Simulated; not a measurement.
# Timings for HfPt3: PBE and r²SCAN

The system is a crystal of composition HfPt3. A relaxation of cell and atoms at the r²SCAN level (16 atoms, 7×7×4 k mesh) finished in 51 s, on 6 threads of an AMD EPYC 9R45 (Zen 5). Every run below took under five minutes.

Starting cell: 16 atoms, space group P6_3/mmc, edges of 5.636, 5.636 and 9.208 Å, angles of 90°, 90° and 120°, 15.83 Å³ per atom. Relaxations of cell and atoms, computed with an electronic-structure code. Settings: no spin polarisation.
- PBE (plane waves to 420 eV with PAW; 6×6×2 mesh): 84 s on 4 threads of an Arm Neoverse V1; relaxed volume 16.46 Å³/atom, no gap
- r²SCAN (plane waves to 500 eV with PAW (an earlier set); 7×7×4 mesh): 51 s on 6 threads of an AMD EPYC 9R45 (Zen 5); relaxed volume 16.09 Å³/atom, no gap

No ratio is drawn from the two times, since the runs differ in hardware and settings.

The r²SCAN run was launched with `dft run input.yaml --threads 6 --pin off --max-ram 14336MiB --backend cpu --events-out ev --progress --plain --runs-dir out`.

Times are wall-clock times, each measured once on a host shared with other jobs, which makes it rough. The program was a development build of December 2026, and later builds may differ in speed. The results hold for the settings shown, and need not be converged.
